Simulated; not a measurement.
# How long does CCSD(T) take for C2H5AlFLi?

C2H5AlFLi has 10 atoms, and is taken here as neutral and with spin multiplicity 1. A run at the CCSD(T)/def2-SVP level (94 basis functions) took 5.1 s, on 2 threads of an Arm Neoverse V2.

Neighbour distances include: Al–F 1.83 Å, Al–C 2.06 Å, Li–Al 2.68 Å, C–C 1.35 Å. Single points, computed with an electronic-structure code. Each one ran with 2 threads of an Arm Neoverse V2.
- PBE0 (def2-TZVPD, 219 functions; also forces): 7.2 s; energy −428.85221 hartree, HOMO–LUMO gap 5.95 eV, dipole 6.54 D
- MP2 (def2-TZVPP, 224 functions; 8 frozen orbitals): 4.2 s; energy −428.34682 hartree, correlation energy −0.71643 hartree
- CCSD(T) (def2-SVP, 94 functions; 8 frozen orbitals): 5.1 s; energy −427.92908 hartree, correlation energy −0.59803 hartree

No ratio to PBE0/def2-TZVPD is drawn for MP2/def2-TZVPP or CCSD(T)/def2-SVP, since the runs differ in settings.

Another geometry was used too. Neighbour distances include: Al–F 1.79 Å, Al–C 2.08 Å, Li–Al 2.73 Å, C–C 1.34 Å. Single point, run with an electronic-structure code. Settings: def2-SVP (94 functions); no search from other starts. r²SCAN-D4 took 1.6 s on 2 threads of an Arm Neoverse V2. Result: energy −428.75616 hartree.

The CCSD(T)/def2-SVP run was launched with `dft run input.yaml --threads 2 --pin off --max-ram 4350MiB --events-out events.jsonl --progress --plain --runs-dir runs`.

Each time is the wall time of a single run on a shared host, where other jobs can slow it. The times of the program are those of a development build of December 2026. Unless noted, its times include a search for a lower state from other starts. Results belong to these settings; their convergence is not shown here.
